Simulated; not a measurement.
# Ta23InO60 at 3 levels of theory: results, times and hardware

The system is a supercell of composition Ta23InO60 with a charge of −2 per cell. A run at the HSE06 level (84 atoms, 1×1×1 k mesh) finished in 21 s, on one NVIDIA H100 GPU and 4 threads of an AMD EPYC 7R13 (Zen 3), building on an earlier run. Every run below took under a minute.

Cell: 84 atoms, edges of 13.272, 13.272 and 10.709 Å, angles of 90°, 90° and 50.9°, 17.42 Å³ per atom. Single points with forces, computed with an electronic-structure code. Settings: a 1×1×1 k mesh; no spin polarisation. Each run used one NVIDIA H100 GPU and 4 threads of an AMD EPYC 7R13 (Zen 3).

| Method | Basis | Gap (eV) | Largest force (eV/Å) | Wall time | Notes |
| --- | --- | --- | --- | --- | --- |
| PBEsol | PAW (an earlier set), 420 eV | 2.91 | 0.019 | 2.4 s | started from an earlier run |
| r²SCAN | PAW (an earlier set), 500 eV | 3.39 | 0.193 | 2.6 s |  |
| HSE06 | PAW (an earlier set), 420 eV | 4.42 | 0.436 | 21 s | started from an earlier run; also populations and analysis of states |

No ratio to PBEsol is drawn for r²SCAN or HSE06, since the runs differ in settings. The gap is 1.51 eV wider with HSE06 than with PBEsol.

Times are wall-clock times, each measured once on a shared host, where other jobs can slow it. Other jobs may have used the GPU too. The program was a development build of December 2026, and later builds may differ in speed. Gaps lie between the cell's highest filled and lowest empty level on the k mesh. Results belong to these settings; their convergence is not shown here.
